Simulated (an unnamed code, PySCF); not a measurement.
C4H9PSSi at 6 levels of theory: results, times and hardware

C4H9PSSi (SMILES C=C[Si]1(P)CCS1) has 16 atoms, and is taken here as neutral and with spin multiplicity 1. A run at the CCSD(T)/def2-SVP level (155 basis functions) needed 35 s in the unnamed code, on 4 threads of an Arm Neoverse V1.

Neighbour distances include: Si–S 2.17 Å, Si–P 2.28 Å, C–S 1.88 Å, Si–C 1.88 to 1.91 Å. Single points, run with the unnamed code. Hardware for each run: 4 threads of an Arm Neoverse V1.

Method   Basis                       Energy (hartree)  Correlation energy (hartree)  HOMO–LUMO gap (eV)  Dipole (D)  Wall time  Notes
PBE0     def2-SVPD (227 functions)   −1185.88934       –                             5.71                1.58        9.6 s      also forces
MP2      def2-TZVPP (376 functions)  −1185.12022       −1.10992                      –                   –           15 s       19 frozen orbitals
CCSD(T)  def2-SVP (155 functions)    −1184.48419       −1.00671                      –                   –           35 s       19 frozen orbitals

No ratio to PBE0/def2-SVPD is drawn for MP2/def2-TZVPP or CCSD(T)/def2-SVP, since the runs differ in settings.

Another geometry was used too. Neighbour distances include: Si–S 2.18 Å, Si–P 2.25 Å, C–S 1.84 Å, Si–C 1.89 to 1.91 Å. NMR calculations, computed with PySCF 2.14.0 (with in-house routines). Settings: pcSseg-1 (185 functions); density fitting. Hardware for each run: 1 thread of an Arm Neoverse V1.

Method     Mean C shielding (ppm)  Mean H shielding (ppm)  HOMO–LUMO gap (eV)
BLYP       91.2                    28.15                   3.53
CAM-B3LYP  98.1                    28.20                   8.02

On like hardware and at like settings, CAM-B3LYP took about as long as BLYP.

Another geometry was used too. Neighbour distances include: Si–S 2.18 Å, Si–P 2.26 Å, C–S 1.83 Å, Si–C 1.89 to 1.91 Å. Single point, run with the unnamed code. Settings: def2-SVP (155 functions); no search from other starts. r²SCAN-D4 took 3.3 s on 4 threads of an Arm Neoverse V1. Result: energy −1186.26660 hartree.

The CCSD(T)/def2-SVP run was launched with:
    dft run input.yaml --threads 4 --pin off --max-ram 7830MiB --events-out events.jsonl --progress --plain --runs-dir runs

Each time is the wall time of a single run on a shared host, where other jobs can slow it. The unnamed code was a development build of December 2026, and later builds may differ in speed. Unless noted, its times include a search for a lower state from other starts. The results hold for the settings shown, and need not be converged.
